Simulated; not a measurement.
# Timings for CH5NOSeSi: PBE, CCSD(T) and more

CH5NOSeSi (SMILES O[Si]1([SeH])CN1) has 10 atoms, and is taken here as neutral and with spin multiplicity 1. A run at the CCSD(T)/def2-TZVPP level (253 basis functions) finished in 4.5 min, on 4 threads of an Arm Neoverse V1.

Neighbour distances include: Si–Se 2.26 Å, Si–O 1.64 Å, Si–N 1.68 Å, Si–C 1.81 Å. Single points, computed with an electronic-structure code. Each one ran with 4 threads of an Arm Neoverse V1.

| Method | Basis | Energy (hartree) | Correlation energy (hartree) | HOMO–LUMO gap (eV) | Dipole (D) | Wall time | Notes |
| --- | --- | --- | --- | --- | --- | --- | --- |
| PBE-D4 | def2-TZVPP (253 functions) | −2861.57566 | – | 4.53 | 1.22 | 2.9 s | also forces |
| r²SCAN-D4 | def2-TZVPP (253 functions) | −2862.15047 | – | 5.07 | 1.24 | 6.5 s | also forces |
| PBE0-D4 | def2-TZVPP (253 functions) | −2861.68582 | – | 6.70 | – | 4.2 s |  |
| ωB97M-V | def2-TZVPP (253 functions) | −2862.05979 | – | 10.66 | 1.23 | 15 s | also forces |
| ωB97X-V | def2-TZVPP (253 functions) | −2861.95170 | – | 11.09 | – | 10 s |  |
| B2PLYP | def2-TZVPP (253 functions) | −2861.64715 | – | – | – | 7.5 s | 17 frozen orbitals |
| MP2 | def2-QZVPP (480 functions) | −2860.42874 | −1.36341 | – | – | 29 s | 17 frozen orbitals |
| CCSD(T) | def2-TZVPP (253 functions) | −2860.07350 | −1.07298 | – | – | 4.5 min | 17 frozen orbitals |

With matching settings and hardware, r²SCAN-D4/def2-TZVPP took about 2.2 times as long as PBE-D4/def2-TZVPP, and ωB97M-V/def2-TZVPP about 5.2 times. No ratio to PBE-D4/def2-TZVPP is drawn for the other higher levels, since the runs differ in settings.

The CCSD(T)/def2-TZVPP run was launched with `dft run in.yaml --threads 4 --pin off --events-out ev --progress --plain --max-ram 10444MiB`.

Each time is the wall time of a single run on a shared host, where other jobs can slow it. The times of the program are those of a development build of December 2026. Unless noted, its times include a search for a lower state from other starts. The results hold for the settings shown, and need not be converged.
